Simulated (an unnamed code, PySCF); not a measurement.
# How long does CCSD(T) take for C4H3BF2O2?

C4H3BF2O2 (SMILES O=C1CC(=O)C1B(F)F) has 12 atoms, and is taken here as neutral and with spin multiplicity 1. A run at the CCSD(T)/def2-SVP level (141 basis functions) finished in 31 s in the unnamed code, on 4 threads of an Arm Neoverse V2.

Neighbour distances include: C–O 1.19 Å, B–F 1.31 to 1.32 Å, C–C 1.53 to 1.54 Å, B–C 1.57 Å. Single points, run with the unnamed code. Each one ran with 4 threads of an Arm Neoverse V2.

| Method | Basis | Energy (hartree) | Correlation energy (hartree) | Wall time | Notes |
| --- | --- | --- | --- | --- | --- |
| MP2 | def2-TZVPP (321 functions) | −528.48713 | −1.65875 | 7.2 s | 9 frozen orbitals |
| CCSD(T) | def2-SVP (141 functions) | −527.58505 | −1.38946 | 31 s | 9 frozen orbitals |

No cost ratio is given, since the runs differ in settings.

Another geometry was used too. Neighbour distances include: C–O 1.19 Å, B–F 1.31 Å, C–C 1.52 to 1.54 Å, B–C 1.58 Å. NMR calculation with field gradients, computed with PySCF 2.14.0 (with in-house routines). Settings: pcSseg-1 (168 functions); density fitting; PBE0. Result: mean C shielding 52.3 ppm, mean H shielding 27.66 ppm, HOMO–LUMO gap 5.92 eV.

Neighbour distances include: C–O 1.19 Å, B–F 1.31 Å, C–C 1.52 to 1.54 Å, B–C 1.58 Å. Single point, run with the unnamed code. Settings: def2-SVP (141 functions); no search from other starts. r²SCAN-D4 took 1.6 s on 4 threads of an Arm Neoverse V2. Result: energy −528.64892 hartree.

The CCSD(T)/def2-SVP run was launched with `dft run input.yaml --threads 4 --pin off --max-ram 7830MiB --events-out events.jsonl --progress --plain --runs-dir runs`.

Each time is the wall time of a single run on a host shared with other jobs, which makes it rough. The times of the unnamed code are those of a development build of December 2026. Unless noted, its times include a search for a lower state from other starts. The results hold for the settings shown, and need not be converged.
